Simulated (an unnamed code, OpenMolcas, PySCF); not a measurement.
# The cost of calculations on SiH4SO

SiH4SO (SMILES O[SiH2]S) has 7 atoms, and is taken here as neutral and with spin multiplicity 1. A run at the CCSD(T)/def2-TZVPP level (171 basis functions) finished in 49 s in the unnamed code, on 2 threads of an AMD EPYC 7571.

Neighbour distances include: Si–S 2.13 Å, Si–O 1.64 Å, S–H 1.34 Å, Si–H 1.48 Å. Single points, run with the unnamed code. Each one ran with 2 threads of an AMD EPYC 7571.

| Method | Basis | Energy (hartree) | Correlation energy (hartree) | HOMO–LUMO gap (eV) | Dipole (D) | Wall time | Notes |
| --- | --- | --- | --- | --- | --- | --- | --- |
| LDA | def2-TZVPP (171 functions) | −762.34734 | – | 5.76 | – | 2.0 s |  |
| BLYP-D4 | def2-TZVPP (171 functions) | −765.43347 | – | 5.73 | – | 3.3 s |  |
| B97M-V | def2-TZVPP (171 functions) | −765.24755 | – | 6.42 | – | 12 s |  |
| r²SCAN-D4 | def2-TZVPP (171 functions) | −765.35675 | – | 6.58 | 0.86 | 7.5 s | also forces |
| HSE06-D4 | def2-TZVPP (171 functions) | −765.08867 | – | 7.18 | – | 5.5 s |  |
| PBE0-D4 | def2-TZVPP (171 functions) | −765.10653 | – | 7.96 | – | 4.7 s |  |
| r²SCAN0-D4 | def2-TZVPP (171 functions) | −765.33817 | – | 8.45 | – | 8.5 s |  |
| B2PLYP | def2-TZVPP (171 functions) | −765.14987 | – | – | – | 8.0 s | 11 frozen orbitals |
| MP2 | def2-QZVPP (317 functions) | −764.41232 | −0.59194 | – | – | 23 s | 11 frozen orbitals |
| RPA@PBE | def2-TZVPP (171 functions) | −764.67165 | −0.91806 | – | – | 7.0 s | 11 frozen orbitals |
| CCSD(T) | def2-TZVPP (171 functions) | −764.39991 | −0.60402 | – | – | 49 s | 11 frozen orbitals |

On like hardware and at like settings, B2PLYP/def2-TZVPP took about 4.1 times as long as LDA/def2-TZVPP, RPA@PBE/def2-TZVPP about 3.6 times and CCSD(T)/def2-TZVPP about 25 times. No ratio to LDA/def2-TZVPP is drawn for r²SCAN-D4/def2-TZVPP or MP2/def2-QZVPP, since the runs differ in settings.

Another geometry was used too. Neighbour distances include: Si–S 2.16 Å, Si–O 1.62 Å, S–H 1.33 Å, Si–H 1.45 Å. Single points with forces, computed with OpenMolcas 26.06. Hardware for each run: 1 thread of an Arm Neoverse V2.

| Method | Basis | Energy (hartree) | HOMO–LUMO gap (eV) | Dipole (D) |
| --- | --- | --- | --- | --- |
| BLYP | STO-3G (27 functions) | −756.37322 | 7.25 | 1.01 |
| TPSS | 6-311G** (94 functions) | −765.47045 | 6.12 | 1.29 |
| HF | def2-SVP (70 functions) | −763.44599 | 14.54 | 1.15 |
| B3LYP | def2-SVP (70 functions) | −765.13386 | 7.69 | 1.17 |

Another geometry was used too. Neighbour distances include: Si–S 2.14 Å, Si–O 1.66 Å, S–H 1.35 Å, Si–H 1.48 to 1.49 Å. NMR calculations, run with PySCF 2.14.0 (with in-house routines). Settings: density fitting. Each one ran with 1 thread of an Arm Neoverse N1.

| Method | Basis | Mean H shielding (ppm) | HOMO–LUMO gap (eV) | Notes |
| --- | --- | --- | --- | --- |
| KT3 | pcSseg-2 (178 functions) | 28.21 | 5.65 |  |
| PBE0 | pcSseg-1 (85 functions) | 27.61 | 8.41 | continuum solvent, methanol |

The CCSD(T)/def2-TZVPP run was launched with `dft run in.yaml --threads 2 --pin off --events-out ev --progress --plain --max-ram 4352MiB`.

Each time is the wall time of a single run on a shared host, where other jobs can slow it. The unnamed code was a development build of December 2026, and later builds may differ in speed. Unless noted, its times include a search for a lower state from other starts. Results belong to these settings; their convergence is not shown here.
